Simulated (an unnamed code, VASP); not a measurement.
# How long does HSE06 take for MgZn2Sb2?

The system is a crystal of composition MgZn2Sb2. A run at the HSE06 level (5 atoms, 6×6×2 k mesh) finished in 38 s in the unnamed code, on 4 threads of an Arm Neoverse V1.

Cell: 5 atoms, space group P-3m1, edges of 4.332, 4.332 and 7.218 Å, angles of 90°, 90° and 120°, 23.46 Å³ per atom. Single points with forces and stress, computed with the unnamed code. Settings: plane waves to 420 eV with PAW; no spin polarisation. Hardware for each run: 4 threads of an Arm Neoverse V1.

| Method | k mesh | Gap (eV) | Pressure (GPa) | Largest force (eV/Å) | Wall time | Notes |
| --- | --- | --- | --- | --- | --- | --- |
| PBEsol | 6×6×4 | none | −0.9 | 0.064 | 2.7 s | also fields on a grid |
| HSE06 | 6×6×2 | 0.09 | 0.6 | 0.130 | 38 s |  |

No cost ratio is given, since the runs differ in settings.

Starting cell: 5 atoms, space group P-3m1, edges of 4.292, 4.292 and 7.202 Å, angles of 90°, 90° and 120°, 22.97 Å³ per atom. Relaxation of cell and atoms, run with VASP 6.6.1. Settings: plane waves to 660 eV with PAW (Mg, Sb, Zn); a 6×6×4 k mesh; no spin polarisation. r²SCAN+rVV10 result: relaxed volume 23.20 Å³/atom, no gap.

r²SCAN+rVV10 includes a first relaxation with PBE.

The HSE06 run was launched with `dft run input.yaml --threads 4 --pin off --max-ram 4608MiB --backend cpu --events-out ev --progress --plain --runs-dir out`.

Times are wall-clock times, each measured once on a host shared with other jobs, which makes it rough. The times of the unnamed code are those of a development build of December 2026. Gaps are read on the k mesh, which can miss the band edges. The results hold for the settings shown, and need not be converged.
